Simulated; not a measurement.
# The cost of calculations on Al2H2Br2Cl2

Al2H2Br2Cl2 (SMILES [Cl][Al-]1([Br])[Cl+][AlH2-][Br+]1) has 8 atoms, and is taken here as neutral and with spin multiplicity 1. A run at the CCSD(T)/def2-SVP level (146 basis functions) finished in 39 s, on 2 threads of an Arm Neoverse V2. Every run below took under a minute.

Neighbour distances: Al–Br 2.24 to 2.48 Å, Al–Cl 2.09 to 2.33 Å, Al–H 1.57 Å. Single points, run with an electronic-structure code. Each one ran with 2 threads of an Arm Neoverse V2.

| Method | Basis | Energy (hartree) | Correlation energy (hartree) | Wall time | Notes |
| --- | --- | --- | --- | --- | --- |
| MP2 | def2-TZVPP (292 functions) | −6550.28001 | −1.08876 | 16 s | 38 frozen orbitals |
| CCSD(T) | def2-SVP (146 functions) | −6548.99310 | −0.91526 | 39 s | 38 frozen orbitals |

No cost ratio is given, since the runs differ in settings.

Another geometry was used too. Neighbour distances: Al–Br 2.24 to 2.56 Å, Al–Cl 2.01 to 2.20 Å, Al–H 1.54 Å. Single point, computed with an electronic-structure code. Settings: def2-SVP (146 functions); no search from other starts. r²SCAN-D4 took 5.1 s on 2 threads of an Arm Neoverse V2. Result: energy −6553.88274 hartree, HOMO–LUMO gap 6.27 eV.

The CCSD(T)/def2-SVP run was launched with `dft run input.yaml --threads 2 --pin off --max-ram 6090MiB --events-out events.jsonl --progress --plain --runs-dir runs`.

Times are wall-clock times, each measured once on a host shared with other jobs, which makes it rough. The times of the program are those of a development build of December 2026. Unless noted, its times include a search for a lower state from other starts. Results belong to these settings; their convergence is not shown here.
